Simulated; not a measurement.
# BSiNH5: results and run times by method

BSiNH5 has 8 atoms, and is taken here as neutral and with spin multiplicity 2. A run at the CCSD(T)/def2-TZVPP level (174 basis functions) finished in 3.2 min, on 2 threads of an Arm Neoverse V2.

Neighbour distances: Si–N 2.01 Å, B–Si 2.00 Å, Si–H 1.50 Å, N–H 1.02 Å. Single points, computed with an electronic-structure code. Settings: def2-TZVPP (174 functions); unrestricted. Each one ran with 2 threads of an Arm Neoverse V2.
- PBE-D4: 18 s; energy −371.70468 hartree
- r²SCAN-D4: 34 s; energy −371.89199 hartree
- B3LYP-D4: 17 s; energy −372.00230 hartree
- PBE0-D4: 20 s; energy −371.74289 hartree
- ωB97M-V: 45 s; energy −371.89222 hartree
- CCSD(T) (7 frozen orbitals): 3.2 min; energy −371.33646 hartree, correlation energy −0.47541 hartree

No ratio to PBE-D4 is drawn for the higher levels, because of different settings or searches for a lower state. ⟨S²⟩ of the unrestricted determinant reaches 1.43, against 0.75 for a pure spin state. The T1 diagnostic reaches 0.060, so coupled cluster is less dependable here than usual.

The CCSD(T) run was launched with `dft run in.yaml --threads 2 --pin off --events-out ev --progress --plain --max-ram 4352MiB`.

Times are wall-clock times, each measured once on a shared host, where other jobs can slow it. The times of the program are those of a development build of December 2026. Unless noted, its times include a search for a lower state from other starts. Results belong to these settings; their convergence is not shown here.
